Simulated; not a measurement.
C7H5FS: results and run times by method

C7H5FS (SMILES Fc1cc(S)cc2c1C2) has 14 atoms, and is taken here as neutral and with spin multiplicity 1. A run at the CCSD(T)/def2-SVP level (155 basis functions) took 37 s, on 4 threads of an Arm Neoverse V2.

Neighbour distances include: C–S 1.78 Å, C–F 1.34 Å, C–C 1.37 to 1.50 Å, S–H 1.36 Å. Single points, run with an electronic-structure code. Each one ran with 4 threads of an Arm Neoverse V2.

Method   Basis                       Energy (hartree)  Correlation energy (hartree)  Wall time  Notes
MP2      def2-TZVPP (360 functions)  −766.50818        −1.52358                      9.9 s      13 frozen orbitals
CCSD(T)  def2-SVP (155 functions)    −765.75551        −1.32415                      37 s       13 frozen orbitals

No cost ratio is given, since the runs differ in settings.

Another geometry was used too. Neighbour distances include: C–S 1.77 Å, C–F 1.35 Å, C–C 1.35 to 1.49 Å, S–H 1.33 Å. Single point, run with an electronic-structure code. Settings: def2-SVP (155 functions); no search from other starts. r²SCAN-D4 took 1.8 s on 4 threads of an Arm Neoverse V2. Result: energy −767.06833 hartree.

The CCSD(T)/def2-SVP run was launched with:
    dft run input.yaml --threads 4 --pin off --max-ram 7830MiB --events-out events.jsonl --progress --plain --runs-dir runs

Each time is the wall time of a single run on a host shared with other jobs, which makes it rough. The program was a development build of December 2026, and later builds may differ in speed. Unless noted, its times include a search for a lower state from other starts. Results belong to these settings; their convergence is not shown here.
